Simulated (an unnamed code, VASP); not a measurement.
# WSe at 5 levels of theory: results, times and hardware

The system is a crystal of composition WSe. A run at the HSE06 level (2 atoms, 6×6×6 k mesh) needed 82 min in VASP, with 4 MPI ranks on an AMD EPYC 7R13 (Zen 3).

Cell: 2 atoms, space group Fm-3m, edges of 3.699 Å, angles of 60°, 17.89 Å³ per atom. Single points with populations, computed with VASP 6.6.1. Settings: spin-polarised.

| Method | Basis | k mesh | Gap (eV) | Pressure (GPa) | Net moment (μB) | Wall time | Hardware |
| --- | --- | --- | --- | --- | --- | --- | --- |
| PBE | PAW (Se, W_sv), 500 eV | 14×14×14 | none | 0.4 | 0.15 | 5.9 min | 1 MPI rank, Intel Xeon |
| r²SCAN | PAW (Se, W_sv), 520 eV | 14×14×14 | none | 8.7 | 2.54 | 16 min | 1 MPI rank, Intel Xeon Platinum 8259CL (Cascade Lake) |
| HSE06 | PAW (Se, W_sv), 400 eV | 6×6×6 | none | 8.0 | 2.68 | 82 min | 4 MPI ranks, AMD EPYC 7R13 (Zen 3) |

No ratio to PBE is drawn for r²SCAN or HSE06, since the runs differ in hardware and settings. The times of r²SCAN and HSE06 include a first step with PBE, which took 3.0 min and 5.5 s.

Starting cell: 2 atoms, space group Fm-3m, edges of 3.564 Å, angles of 60°, 16.01 Å³ per atom. Relaxations of cell and atoms, computed with the unnamed code. Settings: a 6×6×6 k mesh.

| Method | Basis | Relaxed volume (Å³/atom) | Gap (eV) | Net moment (μB) | Hardware | Notes |
| --- | --- | --- | --- | --- | --- | --- |
| PBEsol | PAW, 420 eV | 17.28 | none | – | 1 thread, Intel Xeon Platinum 8259CL (Cascade Lake) | no spin polarisation |
| r²SCAN+U | PAW, 500 eV | 23.27 | none | 4.00 | 1 thread, virtual AMD Turin (Zen 5) | U = 6.2 eV on W; spin-polarised; also populations |

Each step of the HSE06 run was launched with `mpirun -np 4 vasp_std > vasp.out`.

Each time is the wall time of a single run on a host shared with other jobs, which makes it rough. Some runs may not have reached the lowest state. The results hold for the settings shown, and need not be converged.
